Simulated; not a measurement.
# C2H4AlF: results and run times by method

C2H4AlF has 8 atoms, and is taken here as neutral and with spin multiplicity 1. A run at the r²SCAN-D4/def2-SVP level (80 basis functions) finished in 0.96 s, on 2 threads of an Intel Xeon Platinum 8259CL (Cascade Lake).

Neighbour distances: Al–F 1.66 Å, C–C 1.20 Å, C–H 1.05 Å. No bond of normal length joins C2H2, AlF, H and H, which come within 0.82 Å. Single points, run with an electronic-structure code. Hardware for each run: 2 threads of an Intel Xeon Platinum 8259CL (Cascade Lake).
- r²SCAN-D4 (def2-SVP, 80 functions; no search from other starts): 0.96 s; energy −420.47475 hartree
- HF (STO-3G, 28 functions): 0.14 s; energy −413.99997 hartree

No cost ratio is given, since the runs differ in settings.

The r²SCAN-D4/def2-SVP run was launched with `dft run input.yaml --threads 2 --pin off --max-ram 4350MiB --events-out events.jsonl --progress --plain --runs-dir runs`.

Each time is the wall time of a single run on a shared host, where other jobs can slow it. The program was a development build of December 2026, and later builds may differ in speed. Unless noted, its times include a search for a lower state from other starts. The results hold for the settings shown, and need not be converged.
